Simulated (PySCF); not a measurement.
How long does M06-L take for HgH5O3?

HgH5O3 has 9 atoms, and is taken here with a charge of +1 and with spin multiplicity 1. A run at the M06-L level (99 basis functions) needed 7.2 s in PySCF, on 2 threads of an Arm Neoverse V2, building on an earlier run. Every run below took under ten seconds.

Neighbour distances: Hg–O 1.98 to 2.34 Å, O–H 0.97 Å. Single points with forces, computed with PySCF 2.14.0. Settings: Hg def2-SVP with ECP60, O def2-SVP, H def2-SVP (99 functions); density fitting; started from an earlier run. Hardware for each run: 2 threads of an Arm Neoverse V2.

Method  Energy (hartree)  HOMO–LUMO gap (eV)  Wall time
BLYP    −381.63451        2.62                4.6 s
revPBE  −381.71010        2.67                4.8 s
M06-L   −381.77552        3.24                7.2 s
TPSS    −381.67880        2.89                7.2 s

No ratio to BLYP is drawn for M06-L or TPSS, because of a start from an earlier run.

The M06-L run was launched with:
    OMP_NUM_THREADS=2 python run.py

Times are wall-clock times, each measured once on a shared host, where other jobs can slow it. The results hold for the settings shown, and need not be converged.
